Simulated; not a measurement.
# The cost of calculations on C3H9ISn

C3H9ISn has 14 atoms, and is taken here as neutral and with spin multiplicity 1. A run at the r²SCAN-D4/def2-SVP level (139 basis functions) finished in 4.2 s, on 2 threads of an Arm Neoverse V1. Every run below took under ten seconds.

Neighbour distances include: Sn–I 3.01 Å, Sn–C 2.29 Å, C–C 1.52 Å, I–H 1.58 Å. Single points, computed with an electronic-structure code. Each run used 2 threads of an Arm Neoverse V1.

| Method | Basis | Energy (hartree) | Wall time | Notes |
| --- | --- | --- | --- | --- |
| r²SCAN-D4 | def2-SVP (139 functions) | −631.72359 | 4.2 s | no search from other starts; core potential |
| HF | STO-3G (78 functions) | −12931.38214 | 1.3 s |  |

No cost ratio is given, since the runs differ in settings.

The r²SCAN-D4/def2-SVP run was launched with `dft run input.yaml --threads 2 --pin off --max-ram 4350MiB --events-out events.jsonl --progress --plain --runs-dir runs`.

Times are wall-clock times, each measured once on a host shared with other jobs, which makes it rough. The times of the program are those of a development build of December 2026. Unless noted, its times include a search for a lower state from other starts. The results hold for the settings shown, and need not be converged.
